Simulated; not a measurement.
# What HF and r²SCAN cost for Si2H6OF

Si2H6OF (SMILES F[SiH3].[OH+]=[SiH2]) has 10 atoms, and is taken here with a charge of +1 and with spin multiplicity 1. A run at the r²SCAN-D4/def2-SVP level (94 basis functions) finished in 2.6 s, on 1 thread of an Arm Neoverse V1. Every run below took under ten seconds.

Neighbour distances: Si–F 1.67 Å, Si–O 1.54 Å, Si–H 1.45 Å, O–H 0.99 Å. No bond of normal length joins SiH3F and SiH3O, which come within 1.59 Å. Single points, computed with an electronic-structure code. Each one ran with 1 thread of an Arm Neoverse V1.

| Method | Basis | Energy (hartree) | Wall time | Notes |
| --- | --- | --- | --- | --- |
| r²SCAN-D4 | def2-SVP (94 functions) | −756.96269 | 2.6 s | no search from other starts |
| HF | STO-3G (34 functions) | −746.38106 | 0.18 s |  |

No ratio is drawn from the two times, since the runs differ in settings.

The r²SCAN-D4/def2-SVP run was launched with `dft run input.yaml --threads 1 --pin off --max-ram 2610MiB --events-out events.jsonl --progress --plain --runs-dir runs`.

Each time is the wall time of a single run on a shared host, where other jobs can slow it. The program was a development build of December 2026, and later builds may differ in speed. Unless noted, its times include a search for a lower state from other starts. The results hold for the settings shown, and need not be converged.
